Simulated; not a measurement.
What BLYP and PBE0 cost for C3H8OSi

C3H8OSi has 13 atoms, and is taken here as neutral and with spin multiplicity 1. A geometry optimisation at the PBE0-D4/6-31G level (65 basis functions) finished in 87 s, on 1 thread of an AMD EPYC 7R13 (Zen 3).

Neighbour distances at the start include: Si–C 1.75 to 1.79 Å, C–O 1.48 Å, C–C 1.48 Å, Si–H 1.53 Å. Geometry optimisations, run with an electronic-structure code.

Method   Basis                     Energy (hartree)  Dipole (D)  Wall time  Hardware
BLYP-D4  def2-SVP (114 functions)  −483.47771        3.08        58 s       2 threads, Arm Neoverse V1
PBE0-D4  6-31G (65 functions)      −483.35458        1.29        87 s       1 thread, AMD EPYC 7R13 (Zen 3)

No ratio is drawn from the two times, since the runs differ in hardware and settings.

The PBE0-D4/6-31G run was launched with:
    dft run input.yaml --threads 1 --pin off --max-ram 2048MiB --backend cpu --events-out ev --progress --plain --runs-dir out

Each time is the wall time of a single run on a shared host, where other jobs can slow it. The times of the program are those of a development build of December 2026. Unless noted, its times include a search for a lower state from other starts. Results belong to these settings; their convergence is not shown here.
